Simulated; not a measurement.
How long does r²SCAN take for CH8OSiSn?

CH8OSiSn (SMILES [CH3][SnH2][O][SiH3]) has 12 atoms, and is taken here as neutral and with spin multiplicity 1. A run at the r²SCAN-D4/def2-SVP level (112 basis functions) finished in 1.1 s, on 2 threads of an Intel Xeon Gold 6455B (Sapphire Rapids). Every run below took under ten seconds.

Neighbour distances include: Sn–O 1.96 Å, Sn–C 2.15 Å, Si–O 1.61 Å, Sn–H 1.69 Å. Single points, computed with an electronic-structure code. Each one ran with 2 threads of an Intel Xeon Gold 6455B (Sapphire Rapids).

Method     Basis                     Energy (hartree)  HOMO–LUMO gap (eV)  Wall time  Notes
r²SCAN-D4  def2-SVP (112 functions)  −621.75269        6.20                1.1 s      no search from other starts; core potential
HF         STO-3G (54 functions)     −6364.84486       –                   0.36 s

No cost ratio is given, since the runs differ in settings.

The r²SCAN-D4/def2-SVP run was launched with:
    dft run input.yaml --threads 2 --pin off --max-ram 4350MiB --events-out events.jsonl --progress --plain --runs-dir runs

Each time is the wall time of a single run on a shared host, where other jobs can slow it. The program was a development build of December 2026, and later builds may differ in speed. Unless noted, its times include a search for a lower state from other starts. The results hold for the settings shown, and need not be converged.
